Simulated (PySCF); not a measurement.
Timings for C8H9B: revPBE and PBE0

C8H9B (SMILES C#CC=CC#CB(C)C) has 18 atoms, and is taken here as neutral and with spin multiplicity 1. A TDDFT calculation at the PBE0/def2-SVPD level (252 basis functions) needed 56 s in PySCF, on 1 thread of an Arm Neoverse V2. Every run below took under a minute.

Neighbour distances: C–C 1.20 to 1.40 Å, B–C 1.50 to 1.58 Å, C–H 1.05 to 1.09 Å. TDDFT calculations with polarisability, run with PySCF 2.14.0 (with in-house routines). Settings: def2-SVPD (252 functions); density fitting. Each run used 1 thread of an Arm Neoverse V2.

Method  Lowest singlet excitation (eV)  HOMO–LUMO gap (eV)  Wall time  Notes
revPBE  3.40                            2.82                45 s       6 singlets and 2 triplets; also fields on a grid
PBE0    3.73                            4.55                56 s       6 singlets and 2 triplets

No ratio is drawn from the two times, since the runs differ in settings.

Each time is the wall time of a single run on a shared host, where other jobs can slow it. The results hold for the settings shown, and need not be converged.
